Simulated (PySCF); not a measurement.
# BGeSiH7O2: results and run times by method

BGeSiH7O2 (SMILES OB(O)[SiH2][GeH3]) has 12 atoms, and is taken here as neutral and with spin multiplicity 1. An NMR calculation at the PBE0/pcSseg-1 level (151 basis functions) finished in 16 s in PySCF, on 1 thread of an Arm Neoverse V1. Every run below took under a minute.

Neighbour distances include: Ge–Si 2.34 Å, B–Si 1.96 Å, B–O 1.35 to 1.36 Å, Ge–H 1.50 to 1.51 Å. NMR calculations, run with PySCF 2.14.0 (with in-house routines). Settings: pcSseg-1 (151 functions); density fitting.

| Method | Mean H shielding (ppm) | HOMO–LUMO gap (eV) | Wall time | Hardware | Notes |
| --- | --- | --- | --- | --- | --- |
| BHandHLYP | 28.47 | 9.56 | 21 s | 1 thread, Arm Neoverse N1 |  |
| PBE0 | 28.16 | 7.55 | 16 s | 1 thread, Arm Neoverse V1 | also field gradients |

No ratio is drawn from the two times, since the runs differ in hardware and settings.

Each time is the wall time of a single run on a host shared with other jobs, which makes it rough. Results belong to these settings; their convergence is not shown here.
